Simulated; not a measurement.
# How long does MP2 take for CH3BrNO2?

CH3BrNO2 (SMILES C[O-].O=NBr) has 8 atoms, and is taken here with a charge of −1 and with spin multiplicity 1. A run at the MP2/aug-cc-pVDZ level (155 basis functions) finished in 44 s, on 1 thread of an Intel Xeon at 2.5 GHz (Skylake/Cascade Lake).

Neighbour distances: N–Br 1.92 Å, N–O 1.22 Å, C–O 1.35 Å, C–H 1.11 Å. No bond of normal length joins NOBr and CH3O, which come within 2.33 Å. Single points, computed with an electronic-structure code. Settings: aug-cc-pVDZ (155 functions). Each one ran with 1 thread of an Intel Xeon at 2.5 GHz (Skylake/Cascade Lake).

| Method | Energy (hartree) | Correlation energy (hartree) | Wall time | Notes |
| --- | --- | --- | --- | --- |
| PBE-D4 | −2818.57586 | – | 21 s |  |
| SVWN5 | −2813.79846 | – | 17 s |  |
| CAM-B3LYP | −2819.21350 | – | 25 s |  |
| PBE0-D3(BJ) | −2818.62815 | – | 25 s |  |
| r²SCANh-D4 | −2819.03695 | – | 24 s |  |
| MP2 | −2816.95930 | −0.91269 | 44 s | 13 frozen orbitals |

No ratio to PBE-D4 is drawn for the higher levels, because of searches for a lower state. A busy host probably lengthened the runs of SVWN5, PBE0-D3(BJ) and MP2.

The MP2 run was launched with `dft run input.yaml --threads 1 --pin off --max-ram 2610MiB --events-out events.jsonl --progress --plain --runs-dir runs`.

Each time is the wall time of a single run on a host shared with other jobs, which makes it rough. The times of the program are those of a development build of December 2026. Unless noted, its times include a search for a lower state from other starts. The results hold for the settings shown, and need not be converged.
